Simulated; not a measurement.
# Timings for P3NH5F: r²SCAN and PBE0

P3NH5F (SMILES NP(F)PP) has 10 atoms, and is taken here as neutral and with spin multiplicity 3, which need not be its ground state. A run at the PBE0/def2-TZVPD level (251 basis functions) took 18 s, on 2 threads of an Intel Xeon 6975P-C (Granite Rapids). Every run below took under a minute.

Neighbour distances include: P–P 2.24 Å, P–F 1.64 Å, P–N 1.68 Å, P–H 1.43 Å. Single point, computed with an electronic-structure code. Settings: def2-TZVPD (251 functions); unrestricted. PBE0 took 18 s on 2 threads of an Intel Xeon 6975P-C (Granite Rapids). Result: energy −1181.12607 hartree.

Another geometry was used too. Neighbour distances include: P–P 2.17 to 2.20 Å, P–F 1.67 Å, P–N 1.67 Å, P–H 1.39 to 1.40 Å. Single point, run with an electronic-structure code. Settings: def2-SVP (107 functions); unrestricted; no search from other starts. r²SCAN-D4 took 2.5 s on 2 threads of an Intel Xeon 6975P-C (Granite Rapids). Result: energy −1180.94818 hartree.

The PBE0/def2-TZVPD run was launched with `dft run input.yaml --threads 2 --pin off --max-ram 4350MiB --events-out events.jsonl --progress --plain --runs-dir runs`.

Each time is the wall time of a single run on a host shared with other jobs, which makes it rough. The program was a development build of December 2026, and later builds may differ in speed. Unless noted, its times include a search for a lower state from other starts. Results belong to these settings; their convergence is not shown here.
